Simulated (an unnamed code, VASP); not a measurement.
# Timings for RbBaI3: PBE, HSE06 and more

The system is a crystal of composition RbBaI3.

Cell: 5 atoms, space group Pm-3m, edges of 6.721 Å, angles of 90°, 60.73 Å³ per atom. Single points with forces, stress and bands on a path, run with the unnamed code. Settings: a 4×4×4 k mesh; no spin polarisation. Each one ran with 2 threads of an Arm Neoverse V2.
- PBE (plane waves to 420 eV with PAW): 5.6 s; gap 3.25 eV, pressure 0.1 GPa
- r²SCAN (plane waves to 500 eV with PAW): 13 s; gap 3.89 eV, pressure 0.0 GPa

No ratio is drawn from the two times, since the runs differ in settings.

The cell is the same as above. Single point, run with VASP 6.6.1. Settings: plane waves to 400 eV with PAW (Ba_sv, I, Rb_sv); a 2×2×2 k mesh; no spin polarisation. HSE06 result: gap 4.18 eV, pressure 0.3 GPa.

HSE06 includes a first step with PBE.

Each step of the HSE06 run was launched with `mpirun -np 1 vasp_std > vasp.out`.

Each time is the wall time of a single run on a host shared with other jobs, which makes it rough. The times of the unnamed code are those of a development build of December 2026. Gaps are read on the k mesh, which can miss the band edges. Results belong to these settings; their convergence is not shown here.
